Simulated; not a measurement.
CH4ClOSi: results and run times by method

CH4ClOSi (SMILES [CH2][SiH](O)Cl) has 8 atoms, and is taken here as neutral and with spin multiplicity 2. A run at the CCSD(T)/def2-TZVPP level (202 basis functions) took 73 s, on 4 threads of an Intel Xeon Platinum 8581C (Emerald Rapids). Every run below took under five minutes.

Neighbour distances include: Si–Cl 2.06 Å, Si–O 1.64 Å, Si–C 1.83 Å, Si–H 1.48 Å. Single points, computed with an electronic-structure code. Settings: unrestricted. Each run used 4 threads of an Intel Xeon Platinum 8581C (Emerald Rapids).

Method     Basis                       Energy (hartree)  Correlation energy (hartree)  Dipole (D)  Wall time  Notes
BLYP-D4    def2-TZVPP (202 functions)  −865.52420        –                             –           1.6 s
revPBE-D4  def2-TZVPP (202 functions)  −865.38501        –                             –           1.5 s
B97M-V     def2-TZVPP (202 functions)  −865.33885        –                             –           5.5 s
r²SCAN-D4  def2-TZVPP (202 functions)  −865.44256        –                             2.12        3.1 s      also forces
BHLYP-D4   def2-TZVPP (202 functions)  −865.50630        –                             –           2.5 s
HSE06-D4   def2-TZVPP (202 functions)  −865.13538        –                             –           2.6 s
PBE0-D4    def2-TZVPP (202 functions)  −865.15589        –                             –           2.4 s
B2PLYP     def2-TZVPP (202 functions)  −865.21866        –                             –           3.0 s      12 frozen orbitals
MP2        def2-QZVPP (374 functions)  −864.41976        −0.74802                      –           10 s       12 frozen orbitals
RPA@PBE    def2-TZVPP (202 functions)  −864.74215        −1.14784                      –           4.9 s      12 frozen orbitals
CCSD(T)    def2-TZVPP (202 functions)  −864.40371        −0.75962                      –           73 s       12 frozen orbitals

No ratio to BLYP-D4/def2-TZVPP is drawn for the higher levels, because of different settings or searches for a lower state.

The CCSD(T)/def2-TZVPP run was launched with:
    dft run in.yaml --threads 4 --pin off --events-out ev --progress --plain --max-ram 10444MiB

Each time is the wall time of a single run on a shared host, where other jobs can slow it. The times of the program are those of a development build of December 2026. Unless noted, its times include a search for a lower state from other starts. Results belong to these settings; their convergence is not shown here.
